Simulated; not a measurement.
# Timings for CH7OSi: PBE, CCSD(T) and more

CH7OSi (SMILES C[SiH2][OH2+]) has 10 atoms, and is taken here with a charge of +1 and with spin multiplicity 1. A run at the CCSD(T)/def2-TZVPP level (202 basis functions) needed 44 s, on 2 threads of an Arm Neoverse V2. Every run below took under a minute.

Neighbour distances include: Si–O 1.85 Å, Si–C 1.83 Å, Si–H 1.47 Å, O–H 0.97 Å. Single points, run with an electronic-structure code. Settings: def2-TZVPP (202 functions). Each one ran with 2 threads of an Arm Neoverse V2.

| Method | Energy (hartree) | Correlation energy (hartree) | HOMO–LUMO gap (eV) | Wall time | Notes |
| --- | --- | --- | --- | --- | --- |
| PBE-D4 | −406.55595 | – | – | 1.8 s |  |
| r²SCAN-D4 | −406.75949 | – | – | 3.6 s |  |
| B3LYP-D4 | −406.88728 | – | – | 2.5 s |  |
| PBE0-D4 | −406.59818 | – | 8.72 | 2.5 s |  |
| ωB97M-V | −406.76948 | – | – | 8.0 s |  |
| CCSD(T) | −406.18722 | −0.60128 | – | 44 s | 7 frozen orbitals |

With matching settings and hardware, r²SCAN-D4 took about 2.0 times as long as PBE-D4, ωB97M-V about 4.5 times and CCSD(T) about 24 times.

The CCSD(T) run was launched with `dft run in.yaml --threads 2 --pin off --events-out ev --progress --plain --max-ram 4352MiB`.

Times are wall-clock times, each measured once on a host shared with other jobs, which makes it rough. The program was a development build of December 2026, and later builds may differ in speed. Unless noted, its times include a search for a lower state from other starts. Results belong to these settings; their convergence is not shown here.
